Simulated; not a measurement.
# What HF and r²SCAN cost for NSO2F

NSO2F (SMILES F[S+]1O[N-]O1) has 5 atoms, and is taken here as neutral and with spin multiplicity 1. A run at the r²SCAN-D4/def2-SVP level (74 basis functions) took 1.2 s, on 2 threads of an Arm Neoverse V1. Every run below took under ten seconds.

Neighbour distances: S–F 1.67 Å, S–O 1.67 to 1.88 Å, N–O 1.27 to 1.31 Å. Single points, run with an electronic-structure code. Each run used 2 threads of an Arm Neoverse V1.

| Method | Basis | Energy (hartree) | Wall time | Notes |
| --- | --- | --- | --- | --- |
| r²SCAN-D4 | def2-SVP (74 functions) | −702.53629 | 1.2 s | no search from other starts |
| HF | STO-3G (29 functions) | −692.44325 | 0.10 s |  |

No cost ratio is given, since the runs differ in settings.

The r²SCAN-D4/def2-SVP run was launched with `dft run input.yaml --threads 2 --pin off --max-ram 4350MiB --events-out events.jsonl --progress --plain --runs-dir runs`.

Times are wall-clock times, each measured once on a shared host, where other jobs can slow it. The times of the program are those of a development build of December 2026. Unless noted, its times include a search for a lower state from other starts. Results belong to these settings; their convergence is not shown here.
